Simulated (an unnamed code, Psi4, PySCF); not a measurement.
# The cost of calculations on C2H2F

C2H2F (SMILES C=[C]F) has 5 atoms, and is taken here as neutral and with spin multiplicity 2.

Neighbour distances: C–F 1.30 Å, C–C 1.31 Å, C–H 1.08 to 1.09 Å. Single points, computed with the unnamed code. Settings: STO-3G (17 functions); unrestricted. Each one ran with 1 thread of an AMD EPYC 9R45 (Zen 5).

| Method | Energy (hartree) | Correlation energy (hartree) | Wall time | Notes |
| --- | --- | --- | --- | --- |
| BLYP | −174.66348 | – | 0.50 s |  |
| PBE | −174.54048 | – | 0.52 s |  |
| r²SCAN | −174.67454 | – | 1.2 s |  |
| HF | −173.89652 | – | 0.06 s |  |
| B3LYP | −174.72639 | – | 0.60 s |  |
| HSE06 | −174.56209 | – | 0.72 s |  |
| ωB97M-V | −174.72488 | – | 6.0 s |  |
| B2PLYP | −174.49531 | – | 0.66 s | 3 frozen orbitals |
| MP2 | −173.99634 | −0.09983 | 0.06 s | 3 frozen orbitals |
| RPA@PBE | −174.11540 | −0.25256 | 0.60 s | 3 frozen orbitals |
| CCSD(T) | −174.04770 | −0.15118 | 0.14 s | 3 frozen orbitals |
| CCSDT | −174.04864 | −0.15212 | 0.64 s | 3 frozen orbitals |
| CCSDT(Q) | −174.04902 | −0.15250 | 0.88 s | 3 frozen orbitals |
| CCSDTQ | −174.04900 | −0.15248 | 49 s | 3 frozen orbitals |
| full CI | −174.04900 | – | 27 s | 3 frozen orbitals |

No ratio to PBE is drawn for the higher levels, because of different settings or searches for a lower state. ⟨S²⟩ of the unrestricted determinant reaches 1.06, against 0.75 for a pure spin state. CCSDTQ lies 1.30 millihartree below CCSD(T). The T1 diagnostic reaches 0.047, so coupled cluster is less dependable here than usual.

Another geometry was used too. Neighbour distances: C–F 1.30 Å, C–C 1.32 Å, C–H 1.09 to 1.10 Å. Single points, run with PySCF 2.14.0 (with in-house routines). Settings: def2-TZVP (105 functions); unrestricted; density fitting. Each one ran with 1 thread of an Arm Neoverse V1.

| Method | Energy (hartree) | Dipole (D) |
| --- | --- | --- |
| PBE-D3(BJ) | −177.02056 | 0.85 |
| r²SCAN-D3(BJ) | −177.12836 | 0.89 |
| HF | −176.31436 | 1.25 |
| PBE0-D3(BJ) | −177.02380 | 0.94 |

No ratio to PBE-D3(BJ) is drawn for r²SCAN-D3(BJ) or PBE0-D3(BJ), because of different settings or a very short run. ⟨S²⟩ of the unrestricted determinant reaches 0.94, against 0.75 for a pure spin state.

Neighbour distances: C–F 1.30 Å, C–C 1.31 Å, C–H 1.08 to 1.09 Å. Single points with forces, run with Psi4 1.11. Settings: unrestricted.

| Method | Basis | Energy (hartree) | Dipole (D) |
| --- | --- | --- | --- |
| r²SCAN | 6-311G** (66 functions) | −177.10100 | 0.88 |
| B3LYP | aug-cc-pVDZ (87 functions) | −177.16234 | 1.02 |

The B3LYP/aug-cc-pVDZ run was launched with `psi4 --qcschema input.json -n 1 --memory 1600MB`.

Each time is the wall time of a single run on a shared host, where other jobs can slow it. The unnamed code was a development build of December 2026, and later builds may differ in speed. Unless noted, its times include a search for a lower state from other starts. The results hold for the settings shown, and need not be converged.
